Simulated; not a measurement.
# C3H8LiSi: results and run times by method

C3H8LiSi has 13 atoms, and is taken here with a charge of +1 and with spin multiplicity 1. A run at the r²SCAN-D4/def2-SVP level (109 basis functions) took 3.9 s, on 2 threads of an Arm Neoverse N1. Every run below took under ten seconds.

Neighbour distances include: Li–Si 2.62 Å, C–C 1.49 to 1.52 Å, Li–C 2.28 Å, Si–H 1.48 Å. Single points, run with an electronic-structure code. Each run used 2 threads of an Arm Neoverse N1.

| Method | Basis | Energy (hartree) | Wall time | Notes |
| --- | --- | --- | --- | --- |
| r²SCAN-D4 | def2-SVP (109 functions) | −415.55397 | 3.9 s | no search from other starts |
| HF | STO-3G (37 functions) | −409.62828 | 0.26 s |  |

No ratio is drawn from the two times, since the runs differ in settings.

The r²SCAN-D4/def2-SVP run was launched with `dft run input.yaml --threads 2 --pin off --max-ram 4350MiB --events-out events.jsonl --progress --plain --runs-dir runs`.

Times are wall-clock times, each measured once on a shared host, where other jobs can slow it. The program was a development build of December 2026, and later builds may differ in speed. Unless noted, its times include a search for a lower state from other starts. Results belong to these settings; their convergence is not shown here.
